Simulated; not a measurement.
# C2H6B: results and run times by method

C2H6B (SMILES [BH2-]=CC) has 9 atoms, and is taken here with a charge of −1 and with spin multiplicity 1. A run at the CCSD(T)/def2-SVPD level (108 basis functions) finished in 8.4 s, on 2 threads of an Arm Neoverse N1. Every run below took under ten seconds.

Neighbour distances: C–C 1.51 Å, B–C 1.45 Å, C–H 1.10 to 1.11 Å, B–H 1.23 to 1.24 Å. Single points, computed with an electronic-structure code. Each run used 2 threads of an Arm Neoverse N1.

| Method | Basis | Energy (hartree) | Correlation energy (hartree) | Wall time | Notes |
| --- | --- | --- | --- | --- | --- |
| MP2 | def2-TZVPPD (213 functions) | −104.38909 | −0.48536 | 4.5 s | 3 frozen orbitals |
| CCSD(T) | def2-SVPD (108 functions) | −104.26709 | −0.47529 | 8.4 s | 3 frozen orbitals |

No cost ratio is given, since the runs differ in settings.

Another geometry was used too. Neighbour distances: C–C 1.51 Å, B–C 1.44 Å, C–H 1.09 to 1.11 Å, B–H 1.22 Å. Single point, run with an electronic-structure code. Settings: def2-SVPD (108 functions); no search from other starts. r²SCAN-D4 took 2.4 s on 2 threads of an Arm Neoverse N1. Result: energy −104.50863 hartree, HOMO–LUMO gap 3.88 eV.

The highest filled level lies above zero in at least one run, where the extra charge is then held only by the finite basis.

The CCSD(T)/def2-SVPD run was launched with `dft run input.yaml --threads 2 --pin off --max-ram 4350MiB --events-out events.jsonl --progress --plain --runs-dir runs`.

Each time is the wall time of a single run on a shared host, where other jobs can slow it. The times of the program are those of a development build of December 2026. Unless noted, its times include a search for a lower state from other starts. Results belong to these settings; their convergence is not shown here.
